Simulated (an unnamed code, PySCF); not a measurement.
What r²SCAN and CCSD(T) cost for C4H10Se

C4H10Se (SMILES CCCC[SeH]) has 15 atoms, and is taken here as neutral and with spin multiplicity 1. A run at the CCSD(T)/def2-SVP level (138 basis functions) took 17 s in the unnamed code, on 4 threads of an Arm Neoverse V2. Every run below took under a minute.

Neighbour distances: C–Se 1.98 Å, C–C 1.53 Å, Se–H 1.49 Å, C–H 1.11 Å. Single points, computed with the unnamed code. Each one ran with 4 threads of an Arm Neoverse V2.

Method   Basis                       Energy (hartree)  Correlation energy (hartree)  Wall time  Notes
MP2      def2-TZVPP (312 functions)  −2558.17897       −0.98693                      5.1 s      13 frozen orbitals
CCSD(T)  def2-SVP (138 functions)    −2557.63480       −0.90967                      17 s       13 frozen orbitals

No ratio is drawn from the two times, since the runs differ in settings.

Another geometry was used too. Neighbour distances: C–Se 1.97 Å, C–C 1.52 to 1.53 Å, Se–H 1.45 Å, C–H 1.09 Å. TDDFT calculation with polarisability, computed with PySCF 2.14.0 (with in-house routines). Settings: def2-SVPD (201 functions); density fitting; PBE0 (6 singlets and 2 triplets). Result: lowest singlet excitation 4.87 eV, HOMO–LUMO gap 6.41 eV.

Neighbour distances: C–Se 1.97 Å, C–C 1.52 to 1.53 Å, Se–H 1.45 Å, C–H 1.09 Å. Single point, computed with the unnamed code. Settings: def2-SVP (138 functions); no search from other starts. r²SCAN-D4 took 1.2 s on 4 threads of an Arm Neoverse V2. Result: energy −2559.48169 hartree.

The CCSD(T)/def2-SVP run was launched with:
    dft run input.yaml --threads 4 --pin off --max-ram 7830MiB --events-out events.jsonl --progress --plain --runs-dir runs

Times are wall-clock times, each measured once on a host shared with other jobs, which makes it rough. The times of the unnamed code are those of a development build of December 2026. Unless noted, its times include a search for a lower state from other starts. Results belong to these settings; their convergence is not shown here.
